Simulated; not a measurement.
Timings for W2Cl: PBE, CCSD(T) and more

W2Cl has 3 atoms, and is taken here with a charge of +1 and with spin multiplicity 3, which need not be its ground state. A run at the CCSD(T)/def2-TZVPP level (154 basis functions) needed 61 s, on 4 threads of an Arm Neoverse V1, building on an earlier run. Every run below took under five minutes.

Neighbour distances: W–W 2.21 Å, W–Cl 2.20 Å. Single points, computed with an electronic-structure code. Settings: unrestricted; no search from other starts; core potential; started from an earlier run. Each run used 4 threads of an Arm Neoverse V1.

Method        Basis                       Energy (hartree)  Correlation energy (hartree)  Wall time  Notes
PBE-D4        def2-TZVP (117 functions)   −593.95895        –                             2.0 s
r²SCAN-D4     def2-TZVP (117 functions)   −594.09127        –                             5.5 s
B3LYP-D4      def2-TZVP (117 functions)   −594.10209        –                             3.2 s
CAM-B3LYP-D4  def2-TZVP (117 functions)   −593.92059        –                             6.5 s
ωB97X-V       def2-TZVP (117 functions)   −593.84955        –                             24 s
MP2           def2-TZVP (117 functions)   −592.78642        −0.77735                      1.4 s      5 frozen orbitals
RPA@PBE       def2-TZVP (117 functions)   −593.16065        −1.30228                      3.4 s      5 frozen orbitals
CCSD(T)       def2-TZVPP (154 functions)  −593.03022        −1.01634                      61 s       5 frozen orbitals

No ratio to PBE-D4/def2-TZVP is drawn for the higher levels, because of different settings or a start from an earlier run. ⟨S²⟩ of the unrestricted determinant reaches 4.35, against 2.00 for a pure spin state. The T1 diagnostic reaches 0.078, so coupled cluster is less dependable here than usual.

The CCSD(T)/def2-TZVPP run was launched with:
    dft run in.yaml --threads 4 --pin off --events-out ev --progress --plain --max-ram 3916MiB

Each time is the wall time of a single run on a shared host, where other jobs can slow it. The program was a development build of December 2026, and later builds may differ in speed. The results hold for the settings shown, and need not be converged.
